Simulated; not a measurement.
# WH2SO3 at 3 levels of theory: results, times and hardware

WH2SO3 (SMILES [O]=[W]([OH])([OH])=[S]) has 7 atoms, and is taken here as neutral and with spin multiplicity 3, which need not be its ground state. A run at the CCSD(T)/def2-SVP level (102 basis functions) finished in 86 s, on 2 threads of an Arm Neoverse V1. Every run below took under five minutes.

Neighbour distances: W–S 2.35 Å, W–O 1.69 to 1.92 Å, O–H 0.96 Å. Single points, run with an electronic-structure code. Settings: unrestricted; core potential. Each one ran with 2 threads of an Arm Neoverse V1.

| Method | Basis | Energy (hartree) | Correlation energy (hartree) | Wall time | Notes |
| --- | --- | --- | --- | --- | --- |
| MP2 | def2-TZVPP (219 functions) | −691.23970 | −1.33541 | 24 s | 8 frozen orbitals |
| CCSD(T) | def2-SVP (102 functions) | −690.48088 | −1.03745 | 86 s | 8 frozen orbitals |

No cost ratio is given, since the runs differ in settings.

Another geometry was used too. Neighbour distances: W–S 2.14 Å, W–O 1.70 to 1.88 Å, O–H 0.96 Å. Single point, run with an electronic-structure code. Settings: def2-TZVPD (227 functions); unrestricted; core potential. PBE0 took 50 s on 2 threads of an Arm Neoverse V1. Result: energy −691.97552 hartree.

The CCSD(T)/def2-SVP run was launched with `dft run input.yaml --threads 2 --pin off --max-ram 5220MiB --events-out events.jsonl --progress --plain --runs-dir runs`.

Each time is the wall time of a single run on a host shared with other jobs, which makes it rough. The times of the program are those of a development build of December 2026. Unless noted, its times include a search for a lower state from other starts. The results hold for the settings shown, and need not be converged.
